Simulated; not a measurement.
# The cost of calculations on CH7BFN

CH7BFN has 11 atoms, and is taken here as neutral and with spin multiplicity 1. A run at the CCSD(T)/def2-TZVPP level (222 basis functions) needed 86 s, on 4 threads of an Intel Xeon at 2.5 GHz. Every run below took under five minutes.

Neighbour distances include: B–F 1.40 Å, C–N 1.47 Å, B–N 1.64 Å, N–H 1.02 Å. The geometry need not be a minimum. Single points, computed with an electronic-structure code. Hardware for each run: 4 threads of an Intel Xeon at 2.5 GHz.

| Method | Basis | Energy (hartree) | Correlation energy (hartree) | HOMO–LUMO gap (eV) | Wall time | Notes |
| --- | --- | --- | --- | --- | --- | --- |
| BLYP-D4 | def2-TZVPP (222 functions) | −221.85379 | – | – | 2.6 s |  |
| PBE-D4 | def2-TZVPP (222 functions) | −221.64888 | – | – | 2.6 s |  |
| B97M-V | def2-TZVPP (222 functions) | −221.87835 | – | – | 7.5 s |  |
| r²SCAN-D4 | def2-TZVPP (222 functions) | −221.79838 | – | – | 4.1 s |  |
| HF | STO-3G (27 functions) | −217.67388 | – | – | 0.25 s |  |
| B3LYP-D4 | def2-TZVPP (222 functions) | −221.93932 | – | – | 2.9 s |  |
| PBE0-D4 | def2-TZVPP (222 functions) | −221.67123 | – | 7.65 | 3.4 s |  |
| ωB97M-V | def2-TZVPP (222 functions) | −221.81949 | – | – | 8.0 s |  |
| PBE-QIDH | def2-TZVPP (222 functions) | −221.64263 | – | – | 6.5 s | 4 frozen orbitals |
| MP2 | def2-QZVPP (438 functions) | −221.50996 | −0.83404 | – | 34 s | 4 frozen orbitals |
| RPA@PBE | def2-TZVPP (222 functions) | −221.89071 | −1.26785 | – | 6.5 s | 4 frozen orbitals |
| CCSD(T) | def2-TZVPP (222 functions) | −221.50369 | −0.83822 | – | 86 s | 4 frozen orbitals |

With matching settings and hardware, PBE-QIDH/def2-TZVPP took about 2.6 times as long as PBE-D4/def2-TZVPP, RPA@PBE/def2-TZVPP about 2.6 times and CCSD(T)/def2-TZVPP about 33 times. No ratio to PBE-D4/def2-TZVPP is drawn for MP2/def2-QZVPP, since the runs differ in settings.

The CCSD(T)/def2-TZVPP run was launched with `dft run in.yaml --threads 4 --pin off --events-out ev --progress --plain --max-ram 9574MiB`.

Times are wall-clock times, each measured once on a shared host, where other jobs can slow it. The times of the program are those of a development build of December 2026. Unless noted, its times include a search for a lower state from other starts. The results hold for the settings shown, and need not be converged.
